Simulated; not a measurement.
# The cost of calculations on C2H10N2Si3

C2H10N2Si3 (SMILES N#CC[SiH2]N([SiH3])[SiH3]) has 17 atoms, and is taken here as neutral and with spin multiplicity 1. A run at the CCSD(T)/def2-SVP level (160 basis functions) needed 24 s, on 4 threads of an Intel Xeon Platinum 8259CL (Cascade Lake).

Neighbour distances include: Si–N 1.74 to 1.77 Å, Si–C 1.91 Å, C–N 1.16 Å, C–C 1.45 Å. Single points, run with an electronic-structure code. Hardware for each run: 4 threads of an Intel Xeon Platinum 8259CL (Cascade Lake).
- MP2 (def2-TZVPP, 390 functions; 19 frozen orbitals): 14 s; energy −1058.53169 hartree, correlation energy −1.09386 hartree
- CCSD(T) (def2-SVP, 160 functions; 19 frozen orbitals): 24 s; energy −1057.90188 hartree, correlation energy −0.99659 hartree

No ratio is drawn from the two times, since the runs differ in settings.

Another geometry was used too. Neighbour distances include: Si–N 1.73 to 1.75 Å, Si–C 1.92 Å, C–N 1.15 Å, C–C 1.42 Å. Single point, computed with an electronic-structure code. Settings: def2-SVP (160 functions); no search from other starts. r²SCAN-D4 took 2.2 s on 4 threads of an Intel Xeon Platinum 8259CL (Cascade Lake). Result: energy −1059.64334 hartree.

The CCSD(T)/def2-SVP run was launched with `dft run input.yaml --threads 4 --pin off --max-ram 7830MiB --events-out events.jsonl --progress --plain --runs-dir runs`.

Each time is the wall time of a single run on a shared host, where other jobs can slow it. The times of the program are those of a development build of December 2026. Unless noted, its times include a search for a lower state from other starts. Results belong to these settings; their convergence is not shown here.
